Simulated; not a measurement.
# The cost of calculations on CH3AuS

CH3AuS (SMILES S[CH2][Au]) has 6 atoms, and is taken here as neutral and with spin multiplicity 1. A run at the CCSD(T)/def2-TZVP level (126 basis functions) took 54 s, on 1 thread of an Intel Xeon at 2.5 GHz (Skylake/Cascade Lake).

Neighbour distances: Au–C 2.05 Å, C–S 1.80 Å, S–H 1.35 Å, C–H 1.10 Å. Single points, computed with an electronic-structure code. Settings: core potential. Each one ran with 1 thread of an Intel Xeon at 2.5 GHz (Skylake/Cascade Lake).
- PBE0 (def2-TZVPD, 153 functions; also forces): 9.9 s; energy −573.65918 hartree, HOMO–LUMO gap 4.04 eV, dipole 1.03 D
- CCSD(T) (def2-TZVP, 126 functions; 6 frozen orbitals): 54 s; energy −572.74215 hartree, correlation energy −0.81005 hartree

No ratio is drawn from the two times, since the runs differ in settings.

The CCSD(T)/def2-TZVP run was launched with `dft run input.yaml --threads 1 --pin off --max-ram 2610MiB --events-out events.jsonl --progress --plain --runs-dir runs`.

Each time is the wall time of a single run on a host shared with other jobs, which makes it rough. The program was a development build of December 2026, and later builds may differ in speed. Unless noted, its times include a search for a lower state from other starts. The results hold for the settings shown, and need not be converged.
